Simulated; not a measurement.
What CAM-B3LYP and PBE0 cost for CH7AlO4

CH7AlO4 has 13 atoms, and is taken here with a charge of +1 and with spin multiplicity 2. A run at the PBE0/def2-SVPD level (192 basis functions) took 13 s, on 2 threads of an Intel Xeon 6975P-C (Granite Rapids). Every run below took under a minute.

Neighbour distances: Al–O 1.71 to 1.95 Å, C–O 1.43 Å, O–H 0.95 to 0.97 Å, C–H 1.09 Å. Single point with forces, computed with an electronic-structure code. Settings: cc-pVDZ (123 functions); restricted open-shell. CAM-B3LYP took 13 s on 4 threads of an Arm Neoverse V2. Result: energy −585.33857 hartree.

Another geometry was used too. Neighbour distances: Al–O 1.72 to 1.96 Å, C–O 1.42 Å, O–H 0.96 to 0.98 Å, C–H 1.10 Å. Single point, run with an electronic-structure code. Settings: def2-SVPD (192 functions); unrestricted. PBE0 took 13 s on 2 threads of an Intel Xeon 6975P-C (Granite Rapids). Result: energy −584.67170 hartree.

The PBE0/def2-SVPD run was launched with:
    dft run input.yaml --threads 2 --pin off --max-ram 5220MiB --events-out events.jsonl --progress --plain --runs-dir runs

Each time is the wall time of a single run on a host shared with other jobs, which makes it rough. The program was a development build of December 2026, and later builds may differ in speed. Unless noted, its times include a search for a lower state from other starts. The results hold for the settings shown, and need not be converged.
